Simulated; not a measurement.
# SiH5TeCl: results and run times by method

SiH5TeCl (SMILES [SiH3]Cl.[TeH2]) has 8 atoms, and is taken here as neutral and with spin multiplicity 1. A run at the CCSD(T)/def2-TZVPPD level (243 basis functions) needed 2.1 min, on 4 threads of an Arm Neoverse V2. Every run below took under five minutes.

Neighbour distances: Si–Cl 2.06 Å, Te–H 1.65 to 1.66 Å, Si–H 1.48 Å. No bond of normal length joins SiH3Cl and H2Te, which come within 3.51 Å. Single points, run with an electronic-structure code. Settings: core potential. Each one ran with 4 threads of an Arm Neoverse V2.

| Method | Basis | Energy (hartree) | Correlation energy (hartree) | HOMO–LUMO gap (eV) | Wall time | Notes |
| --- | --- | --- | --- | --- | --- | --- |
| PBE-D4 | def2-TZVPPD (243 functions) | −1020.41625 | – | – | 1.6 s |  |
| revPBE-D4 | def2-TZVPPD (243 functions) | −1020.68413 | – | – | 1.8 s |  |
| B97M-V | def2-TZVPPD (243 functions) | −1020.56856 | – | – | 7.5 s |  |
| r²SCAN-D4 | def2-TZVPPD (243 functions) | −1020.81512 | – | – | 3.6 s |  |
| B3LYP-D4 | def2-TZVPPD (243 functions) | −1020.91502 | – | – | 2.7 s |  |
| PBE0-D4 | def2-TZVPPD (243 functions) | −1020.50596 | – | 5.84 | 2.7 s |  |
| ωB97M-V | def2-TZVPPD (243 functions) | −1020.67964 | – | – | 7.5 s |  |
| B2PLYP | def2-TZVPPD (243 functions) | −1020.33788 | – | – | 4.8 s | 14 frozen orbitals |
| MP2 | def2-QZVPPD (411 functions) | −1019.41843 | −0.99418 | – | 13 s | 14 frozen orbitals |
| CCSD(T) | def2-TZVPPD (243 functions) | −1019.25801 | −0.85713 | – | 2.1 min | 14 frozen orbitals |

On like hardware and at like settings, ωB97M-V/def2-TZVPPD took about 4.6 times as long as PBE-D4/def2-TZVPPD, B2PLYP/def2-TZVPPD about 2.9 times and CCSD(T)/def2-TZVPPD about 76 times. No ratio to PBE-D4/def2-TZVPPD is drawn for MP2/def2-QZVPPD, since the runs differ in settings.

The CCSD(T)/def2-TZVPPD run was launched with `dft run in.yaml --threads 4 --pin off --events-out ev --progress --plain --max-ram 9574MiB`.

Each time is the wall time of a single run on a shared host, where other jobs can slow it. The program was a development build of December 2026, and later builds may differ in speed. Unless noted, its times include a search for a lower state from other starts. Results belong to these settings; their convergence is not shown here.
